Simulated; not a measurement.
# PdAg3 at 3 levels of theory: results, times and hardware

PdAg3 has 4 atoms, and is taken here with a charge of +1 and with spin multiplicity 1. A run at the PBE0-D4/def2-TZVP level (160 basis functions) took 3.1 s, on 4 threads of an Arm Neoverse V2, building on an earlier run. Every run below took under ten seconds.

Neighbour distances: Ag–Ag 2.68 Å, Pd–Ag 2.63 to 2.64 Å. Single points, run with an electronic-structure code. Settings: def2-TZVP (160 functions); no search from other starts; core potential; started from an earlier run. Each run used 4 threads of an Arm Neoverse V2.

| Method | Energy (hartree) | HOMO–LUMO gap (eV) | Wall time |
| --- | --- | --- | --- |
| PBE-D4 | −568.78870 | 0.64 | 2.0 s |
| r²SCAN-D4 | −568.91292 | 0.87 | 4.8 s |
| PBE0-D4 | −568.69216 | 2.62 | 3.1 s |

No ratio to PBE-D4 is drawn for r²SCAN-D4 or PBE0-D4, because of a start from an earlier run.

The PBE0-D4 run was launched with `dft run in.yaml --threads 4 --pin off --events-out ev --progress --plain --max-ram 3916MiB`.

Each time is the wall time of a single run on a host shared with other jobs, which makes it rough. The program was a development build of December 2026, and later builds may differ in speed. Results belong to these settings; their convergence is not shown here.
